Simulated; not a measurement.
# What BLYP and RPA@PBE cost for W2Cl4

W2Cl4 has 6 atoms, and is taken here with a charge of −1 and with spin multiplicity 2. A run at the RPA@PBE/def2-TZVPD level (270 basis functions) finished in 17 s, on 4 threads of an Intel Xeon 6975P-C (Granite Rapids), building on an earlier run.

Neighbour distances: W–W 2.20 Å, W–Cl 2.36 Å. Single points, computed with an electronic-structure code. Settings: def2-TZVPD (270 functions); unrestricted; no search from other starts; core potential; started from an earlier run. Hardware for each run: 4 threads of an Intel Xeon 6975P-C (Granite Rapids).

| Method | Energy (hartree) | Correlation energy (hartree) | Wall time | Notes |
| --- | --- | --- | --- | --- |
| BLYP-D4 | −1975.33697 | – | 7.5 s |  |
| revPBE-D4 | −1975.17323 | – | 39 s |  |
| r²SCAN-D4 | −1975.29466 | – | 31 s |  |
| CAM-B3LYP-D4 | −1975.26576 | – | 26 s |  |
| PBE0-D4 | −1974.70964 | – | 91 s |  |
| MP2 | −1972.56442 | −1.47444 | 15 s | 20 frozen orbitals |
| RPA@PBE | −1973.25753 | −2.35484 | 17 s | 20 frozen orbitals |

No ratio to BLYP-D4 is drawn for the higher levels, because of a start from an earlier run. ⟨S²⟩ of the unrestricted determinant reaches 2.65, against 0.75 for a pure spin state.

The RPA@PBE run was launched with `dft run in.yaml --threads 4 --pin off --events-out ev --progress --plain --max-ram 4787MiB`.

Times are wall-clock times, each measured once on a host shared with other jobs, which makes it rough. The program was a development build of December 2026, and later builds may differ in speed. Results belong to these settings; their convergence is not shown here.
